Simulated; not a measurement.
CH2BNO: results and run times by method

CH2BNO has 6 atoms, and is taken here with a charge of +1 and with spin multiplicity 2. A run at the CCSD(T)/def2-TZVPP level (152 basis functions) took 65 s, on 2 threads of an Arm Neoverse V2. Every run below took under five minutes.

Neighbour distances include: C–O 1.39 Å, B–O 1.43 Å, C–N 1.28 Å, B–N 1.48 Å. Single points, run with an electronic-structure code. Settings: unrestricted. Hardware for each run: 2 threads of an Arm Neoverse V2.

Method     Basis                       Energy (hartree)  Correlation energy (hartree)  Wall time  Notes
PBE-D4     def2-TZVPP (152 functions)  −193.57398        –                             2.7 s
r²SCAN-D4  def2-TZVPP (152 functions)  −193.69604        –                             5.5 s
B3LYP-D4   def2-TZVPP (152 functions)  −193.80334        –                             3.5 s
PBE0-D4    def2-TZVPP (152 functions)  −193.57505        –                             3.4 s
ωB97M-V    def2-TZVPP (152 functions)  −193.73547        –                             19 s
B2PLYP     def2-TZVPP (152 functions)  −193.64962        –                             8.5 s      4 frozen orbitals
MP2        def2-QZVPP (288 functions)  −193.40648        −0.65938                      20 s       4 frozen orbitals
CCSD(T)    def2-TZVPP (152 functions)  −193.40863        −0.67025                      65 s       4 frozen orbitals

No ratio to PBE-D4/def2-TZVPP is drawn for the higher levels, because of different settings or searches for a lower state.

The CCSD(T)/def2-TZVPP run was launched with:
    dft run in.yaml --threads 2 --pin off --events-out ev --progress --plain --max-ram 4352MiB

Each time is the wall time of a single run on a host shared with other jobs, which makes it rough. The program was a development build of December 2026, and later builds may differ in speed. Unless noted, its times include a search for a lower state from other starts. Results belong to these settings; their convergence is not shown here.
